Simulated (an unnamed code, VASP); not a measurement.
# How long does HSE06 take for K2LiAlH6?

The system is a crystal of composition K2LiAlH6. A run at the HSE06 level (10 atoms, 4×4×4 k mesh) took 61 s in the unnamed code, on 4 threads of an Intel Xeon at 2.7 GHz.

Cell: 10 atoms, space group Fm-3m, edges of 5.499 Å, angles of 60°, 11.76 Å³ per atom. Single points with forces, stress and bands on a path, computed with the unnamed code. Settings: no spin polarisation. Each one ran with 4 threads of an Intel Xeon at 2.7 GHz.

| Method | Basis | k mesh | Gap (eV) | Pressure (GPa) | Largest force (eV/Å) | Wall time | Notes |
| --- | --- | --- | --- | --- | --- | --- | --- |
| PBE | PAW, 420 eV | 6×6×6 | 2.51 | 0.9 | 0.087 | 3.2 s |  |
| r²SCAN | PAW, 500 eV | 6×6×6 | 3.08 | 0.0 | 0.003 | 4.8 s | also fields on a grid |
| HSE06 | PAW, 420 eV | 4×4×4 | 3.51 | 0.2 | 0.027 | 61 s | also fields on a grid |
| PBE0 | PAW, 420 eV | 4×4×4 | 4.22 | 0.2 | 0.029 | 56 s | also fields on a grid |

No ratio to PBE is drawn for r²SCAN, HSE06 or PBE0, since the runs differ in settings.

Starting cell: 10 atoms, space group Fm-3m, edges of 5.537 Å, angles of 60°, 12.00 Å³ per atom. Relaxations of cell and atoms, computed with VASP 6.6.1. Settings: plane waves to 600 eV with PAW (Al, H, K_sv, Li_sv); a 6×6×6 k mesh; no spin polarisation. Each one ran with 1 MPI rank on an Intel Xeon Platinum 8488C (Sapphire Rapids).

| Method | Relaxed volume (Å³/atom) | Gap (eV) |
| --- | --- | --- |
| LDA | 10.90 | 2.32 |
| r²SCAN | 11.72 | 3.15 |

The cell relaxes to 11.72 Å³ per atom with r²SCAN, against 10.90 with LDA.

The HSE06 run was launched with `dft run input.yaml --threads 4 --pin off --max-ram 7372MiB --backend cpu --events-out ev --progress --plain --runs-dir out`.

Each time is the wall time of a single run on a shared host, where other jobs can slow it. The unnamed code was a development build of December 2026, and later builds may differ in speed. Gaps are read on the k mesh, which can miss the band edges. The results hold for the settings shown, and need not be converged.
